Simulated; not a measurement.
# CH6ClSi at 12 levels of theory: results, times and hardware

CH6ClSi has 9 atoms, and is taken here as neutral and with spin multiplicity 2. A run at the CCSD(T)/def2-TZVPP level (199 basis functions) needed 1.9 min, on 4 threads of an Arm Neoverse V1. Every run below took under five minutes.

Neighbour distances: C–Cl 1.72 Å, Si–H 1.49 to 1.63 Å, C–H 1.08 Å. No bond of normal length joins SiH4 and CH2Cl, which come within 1.56 Å. The geometry comes from a search for a transition state. Single points, run with an electronic-structure code. Settings: unrestricted. Hardware for each run: 4 threads of an Arm Neoverse V1.

| Method | Basis | Energy (hartree) | Correlation energy (hartree) | Wall time | Notes |
| --- | --- | --- | --- | --- | --- |
| BLYP-D4 | def2-TZVPP (199 functions) | −791.32328 | – | 2.0 s |  |
| PBE-D4 | def2-TZVPP (199 functions) | −790.94843 | – | 1.9 s |  |
| B97M-V | def2-TZVPP (199 functions) | −791.15007 | – | 8.5 s |  |
| r²SCAN-D4 | def2-TZVPP (199 functions) | −791.26247 | – | 4.3 s |  |
| HF | STO-3G (29 functions) | −780.95579 | – | 0.10 s |  |
| B3LYP-D4 | def2-TZVPP (199 functions) | −791.40019 | – | 2.9 s |  |
| PBE0-D4 | def2-TZVPP (199 functions) | −791.02053 | – | 2.9 s |  |
| ωB97M-V | def2-TZVPP (199 functions) | −791.25195 | – | 9.0 s |  |
| PBE-QIDH | def2-TZVPP (199 functions) | −790.83652 | – | 3.7 s | 11 frozen orbitals |
| MP2 | def2-QZVPP (377 functions) | −790.29375 | −0.53765 | 14 s | 11 frozen orbitals |
| RPA@PBE | def2-TZVPP (199 functions) | −790.60360 | −0.91972 | 3.4 s | 11 frozen orbitals |
| CCSD(T) | def2-TZVPP (199 functions) | −790.31020 | −0.57813 | 1.9 min | 11 frozen orbitals |

No ratio to PBE-D4/def2-TZVPP is drawn for the higher levels, because of different settings or searches for a lower state.

The CCSD(T)/def2-TZVPP run was launched with `dft run in.yaml --threads 4 --pin off --events-out ev --progress --plain --max-ram 9574MiB`.

Each time is the wall time of a single run on a shared host, where other jobs can slow it. The times of the program are those of a development build of December 2026. Unless noted, its times include a search for a lower state from other starts. The results hold for the settings shown, and need not be converged.
